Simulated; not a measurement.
How long does r²SCAN take for Al2BiF3?

The system is a crystal of composition Al2BiF3. A run at the r²SCAN level (6 atoms, 6×6×6 k mesh) finished in 7.2 s, on 1 thread of an Intel Xeon 6975P-C (Granite Rapids).

Starting cell: 6 atoms, space group P-3m1, edges of 4.330, 4.330 and 6.561 Å, angles of 90°, 90° and 120°, 17.75 Å³ per atom. Relaxation of cell and atoms, run with an electronic-structure code. Settings: plane waves to 420 eV with PAW; a 3×3×2 k mesh; no spin polarisation. PBE took 8.2 s on 1 thread of an Intel Xeon 6975P-C (Granite Rapids). Result: relaxed volume 18.67 Å³/atom, no gap.

Another cell: 6 atoms, space group P-3m1, edges of 4.839, 4.839 and 5.516 Å, angles of 90°, 90° and 120°, 18.64 Å³ per atom. Single point with forces and stress, computed with an electronic-structure code. Settings: plane waves to 500 eV with PAW; a 6×6×6 k mesh; no spin polarisation. r²SCAN took 7.2 s on 1 thread of an Intel Xeon 6975P-C (Granite Rapids). Result: no gap, pressure −3.1 GPa, largest force 0.561 eV/Å.

The forces show that the atoms are well away from equilibrium.

The r²SCAN run was launched with:
    dft run input.yaml --threads 1 --pin off --max-ram 2560MiB --backend cpu --events-out ev --progress --plain --runs-dir out

Times are wall-clock times, each measured once on a host shared with other jobs, which makes it rough. The program was a development build of December 2026, and later builds may differ in speed. The 3×3×2 mesh is coarse, and a denser one would cost more. Results belong to these settings; their convergence is not shown here.
